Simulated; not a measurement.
C3H6Al: results and run times by method

C3H6Al (SMILES [AlH][CH]1CC1) has 10 atoms, and is taken here as neutral and with spin multiplicity 2. A run at the r²SCAN-D4/def2-SVP level (90 basis functions) took 3.3 s, on 2 threads of an Arm Neoverse V1. Every run below took under ten seconds.

Neighbour distances: Al–C 2.01 Å, C–C 1.49 to 1.52 Å, Al–H 1.59 Å, C–H 1.08 to 1.09 Å. Single points, computed with an electronic-structure code. Settings: unrestricted. Each run used 2 threads of an Arm Neoverse V1.

Method     Basis                    Energy (hartree)  Wall time  Notes
r²SCAN-D4  def2-SVP (90 functions)  −360.00263        3.3 s      no search from other starts
HF         STO-3G (30 functions)    −354.61692        0.14 s

No ratio is drawn from the two times, since the runs differ in settings.

The r²SCAN-D4/def2-SVP run was launched with:
    dft run input.yaml --threads 2 --pin off --max-ram 4350MiB --events-out events.jsonl --progress --plain --runs-dir runs

Each time is the wall time of a single run on a host shared with other jobs, which makes it rough. The times of the program are those of a development build of December 2026. Unless noted, its times include a search for a lower state from other starts. Results belong to these settings; their convergence is not shown here.
